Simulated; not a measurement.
# BGeHO: results and run times by method

BGeHO has 4 atoms, and is taken here with a charge of +1 and with spin multiplicity 4, which need not be its ground state. A run at the CCSDT(Q)/cc-pVTZ level (117 basis functions) finished in 54 s, on one NVIDIA H100 GPU and 2 threads of an AMD EPYC 7R13 (Zen 3). Every run below took under a minute.

Neighbour distances: Ge–O 1.64 Å, B–Ge 2.02 Å, Ge–H 1.54 Å. Single points, computed with an electronic-structure code.

| Method | Basis | Energy (hartree) | Correlation energy (hartree) | Wall time | Hardware | Notes |
| --- | --- | --- | --- | --- | --- | --- |
| PBE | cc-pVTZ (117 functions) | −2176.75953 | – | 6.0 s | 1 × NVIDIA H100 + 2 threads, AMD EPYC 7R13 (Zen 3) | unrestricted |
| B97M-V | cc-pVTZ (117 functions) | −2176.79710 | – | 6.0 s | 1 × NVIDIA H100 + 2 threads, AMD EPYC 7R13 (Zen 3) | unrestricted |
| r²SCAN | cc-pVTZ (117 functions) | −2177.13988 | – | 7.5 s | 1 × NVIDIA H100 + 2 threads, AMD EPYC 7R13 (Zen 3) | unrestricted |
| HF | cc-pVTZ (117 functions) | −2175.10871 | – | 20 s | 1 thread, AMD EPYC 7R13 (Zen 3) | unrestricted |
| B3LYP | cc-pVTZ (117 functions) | −2177.23913 | – | 6.0 s | 1 × NVIDIA H100 + 2 threads, AMD EPYC 7R13 (Zen 3) | unrestricted |
| PBE0 | cc-pVTZ (117 functions) | −2176.81539 | – | 3.0 s | 1 × NVIDIA H100 + 2 threads, AMD EPYC 7R13 (Zen 3) | unrestricted |
| ωB97M-V | cc-pVTZ (117 functions) | −2177.03874 | – | 9.5 s | 1 × NVIDIA H100 + 2 threads, AMD EPYC 7R13 (Zen 3) | unrestricted |
| B2PLYP | cc-pVTZ (117 functions) | −2176.70507 | – | 6.5 s | 1 × NVIDIA H100 + 2 threads, AMD EPYC 7R13 (Zen 3) | 16 frozen orbitals; unrestricted |
| MP2 | cc-pVDZ (60 functions) | −2175.23845 | −0.24472 | 10 s | 1 thread, Arm Neoverse V1 | 16 frozen orbitals; restricted open-shell |
| RPA@PBE | cc-pVTZ (117 functions) | −2175.64629 | −0.60866 | 6.0 s | 1 × NVIDIA H100 + 2 threads, AMD EPYC 7R13 (Zen 3) | 16 frozen orbitals; unrestricted |
| CCSD(T) | cc-pVTZ (117 functions) | −2175.46317 | −0.35444 | 32 s | 1 × NVIDIA H100 + 2 threads, AMD EPYC 7R13 (Zen 3) | 16 frozen orbitals; unrestricted |
| CCSDT(Q) | cc-pVTZ (117 functions) | −2175.46601 | −0.35728 | 54 s | 1 × NVIDIA H100 + 2 threads, AMD EPYC 7R13 (Zen 3) | 16 frozen orbitals; unrestricted |

No ratio to PBE/cc-pVTZ is drawn for the higher levels, because of different hardware or settings or searches for a lower state. CCSDT(Q)/cc-pVTZ lies 2.84 millihartree below CCSD(T)/cc-pVTZ.

The CCSDT(Q)/cc-pVTZ run was launched with `dft run in.yaml --threads 2 --pin off --events-out ev --progress --plain --max-ram 24576MiB --backend cuda --devices 0, --max-vram 18GiB`.

Each time is the wall time of a single run on a shared host, where other jobs can slow it. Other jobs may have used the GPU too. The times of the program are those of a development build of December 2026. Unless noted, its times include a search for a lower state from other starts. The results hold for the settings shown, and need not be converged.
